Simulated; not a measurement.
# How long does r²SCAN take for LiIrGa?

The system is a crystal of composition LiIrGa. A relaxation of cell and atoms at the r²SCAN level (6 atoms, 12×12×8 k mesh) took 6.2 min, on 1 thread of an Arm Neoverse N1. Every run below took under ten minutes.

Starting cell: 6 atoms, space group P6_3/mmc, edges of 4.062, 4.062 and 5.509 Å, angles of 90°, 90° and 120°, 13.12 Å³ per atom. Relaxations of cell and atoms, computed with an electronic-structure code. Settings: a 12×12×8 k mesh; no spin polarisation.
- PBE (plane waves to 420 eV with PAW): 65 s on 1 thread of an Arm Neoverse V1; relaxed volume 13.14 Å³/atom, no gap
- r²SCAN (plane waves to 500 eV with PAW): 6.2 min on 1 thread of an Arm Neoverse N1; relaxed volume 12.79 Å³/atom, no gap

No cost ratio is given, since the runs differ in hardware and settings.

The r²SCAN run was launched with `dft run input.yaml --threads 1 --pin off --max-ram 2560MiB --backend cpu --events-out ev --progress --plain --runs-dir out`.

Times are wall-clock times, each measured once on a host shared with other jobs, which makes it rough. The times of the program are those of a development build of December 2026. The results hold for the settings shown, and need not be converged.
